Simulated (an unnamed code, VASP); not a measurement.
# What PBE and HSE06 cost for TaTeS

The system is a slab of composition TaTeS. A run at the HSE06-D3(BJ) level (3 atoms, 9×9×1 k mesh) took 86 min in VASP, with 1 MPI rank on an Intel Xeon (Emerald Rapids).

Cell: 3 atoms, edges of 3.496, 3.496 and 32.000 Å, angles of 90°, 90° and 120°. Single points with forces and stress, run with VASP 6.6.1. Settings: no spin polarisation.

| Method | Basis | k mesh | Gap (eV) | Largest force (eV/Å) | Wall time | Hardware | Notes |
| --- | --- | --- | --- | --- | --- | --- | --- |
| PBE-D3(BJ) | PAW (S, Ta_pv, Te), 400 eV | 15×15×1 | none | 0.020 | 3.3 min | 1 MPI rank, Intel Xeon Platinum 8481C (Sapphire Rapids) | also fields on a grid |
| r²SCAN | PAW (S, Ta_pv, Te), 440 eV | 15×15×1 | none | 0.168 | 8.1 min | 1 MPI rank, Intel Xeon (Emerald Rapids) |  |
| HSE06-D3(BJ) | PAW (S, Ta_pv, Te), 400 eV | 9×9×1 | none | 0.462 | 86 min | 1 MPI rank, Intel Xeon (Emerald Rapids) |  |

No ratio to PBE-D3(BJ) is drawn for r²SCAN or HSE06-D3(BJ), since the runs differ in hardware and settings. The times of r²SCAN and HSE06-D3(BJ) include a first step with PBE, which took 2.0 min and 81 s.

Another structure of this composition, at the start: 3 atoms, edges of 4.189, 4.189 and 22.000 Å, angles of 90°, 90° and 120°. Relaxation of the atoms and part of the cell, run with the unnamed code. Settings: plane waves to 500 eV with PAW; a 12×12×1 k mesh; no spin polarisation. r²SCAN result: no gap.

Each step of the HSE06-D3(BJ) run was launched with `mpirun -np 1 vasp_std > vasp.out`.

Each time is the wall time of a single run on a host shared with other jobs, which makes it rough. The results hold for the settings shown, and need not be converged.
